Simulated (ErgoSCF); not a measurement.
BHIF: results and run times by method

BHIF (SMILES FBI) has 4 atoms, and is taken here as neutral and with spin multiplicity 1. A run at the PBE0/6-311G** level (104 basis functions) needed 51 s in ErgoSCF, on 1 thread of an Arm Neoverse V1. Every run below took under a minute.

Neighbour distances: B–I 2.09 Å, B–F 1.30 Å, B–H 1.17 Å. Single points, computed with ErgoSCF 3.8. Each one ran with 1 thread of an Arm Neoverse V1.

Method  Basis                     Energy (hartree)  Dipole (D)  Wall time
HF      STO-3G (38 functions)     −6973.76352       1.38        5.4 s
PBE0    6-311G** (104 functions)  −7044.36931       0.64        51 s

No ratio is drawn from the two times, since the runs differ in settings.

The PBE0/6-311G** run was launched with:
    ergo < input.ego

Each time is the wall time of a single run on a shared host, where other jobs can slow it. The results hold for the settings shown, and need not be converged.
